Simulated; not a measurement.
The cost of calculations on Nb2B2SnO

The system is a crystal of composition Nb2B2SnO. A run at the r²SCAN level (6 atoms, 6×6×10 k mesh) finished in 35 s, on 1 thread of an Arm Neoverse V1.

Cell: 6 atoms, space group Cmmm, edges of 5.614, 5.614 and 3.250 Å, angles of 90°, 90° and 113.2°, 15.69 Å³ per atom. Single points with forces and stress, computed with an electronic-structure code. Settings: a 6×6×10 k mesh; no spin polarisation. Each one ran with 1 thread of an Arm Neoverse V1.

Method  Basis        Gap (eV)  Pressure (GPa)  Largest force (eV/Å)  Wall time  Notes
PBE     PAW, 420 eV  none      0.0             0.003                 1.9 min    also bands on a path, DOS, Bader charges, populations and fields on a grid
r²SCAN  PAW, 500 eV  none      −1.5            0.120                 35 s

No cost ratio is given, since the runs differ in settings.

The r²SCAN run was launched with:
    dft run input.yaml --threads 1 --pin off --max-ram 2560MiB --backend cpu --events-out ev --progress --plain --runs-dir out

Each time is the wall time of a single run on a host shared with other jobs, which makes it rough. The program was a development build of December 2026, and later builds may differ in speed. The results hold for the settings shown, and need not be converged.
